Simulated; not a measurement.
# What r²SCAN and PBE0 cost for CHOP

CHOP (SMILES O=C=P) has 4 atoms, and is taken here as neutral and with spin multiplicity 3, which need not be its ground state. A run at the PBE0/def2-TZVPD level (129 basis functions) finished in 6.3 s, on 1 thread of an Intel Xeon Platinum 8259CL (Cascade Lake). Every run below took under ten seconds.

Neighbour distances: C–P 1.68 Å, C–O 1.15 Å, P–H 1.43 Å. Single point, computed with an electronic-structure code. Settings: def2-TZVPD (129 functions); unrestricted. PBE0 took 6.3 s on 1 thread of an Intel Xeon Platinum 8259CL (Cascade Lake). Result: energy −454.95087 hartree.

Another geometry was used too. Neighbour distances: C–P 1.64 Å, C–O 1.16 Å, P–H 1.39 Å. Single point, computed with an electronic-structure code. Settings: def2-SVP (51 functions); unrestricted; no search from other starts. r²SCAN-D4 took 2.6 s on 1 thread of an Intel Xeon Platinum 8259CL (Cascade Lake). Result: energy −454.86276 hartree.

The PBE0/def2-TZVPD run was launched with `dft run input.yaml --threads 1 --pin off --max-ram 2610MiB --events-out events.jsonl --progress --plain --runs-dir runs`.

Each time is the wall time of a single run on a shared host, where other jobs can slow it. The program was a development build of December 2026, and later builds may differ in speed. Unless noted, its times include a search for a lower state from other starts. Results belong to these settings; their convergence is not shown here.
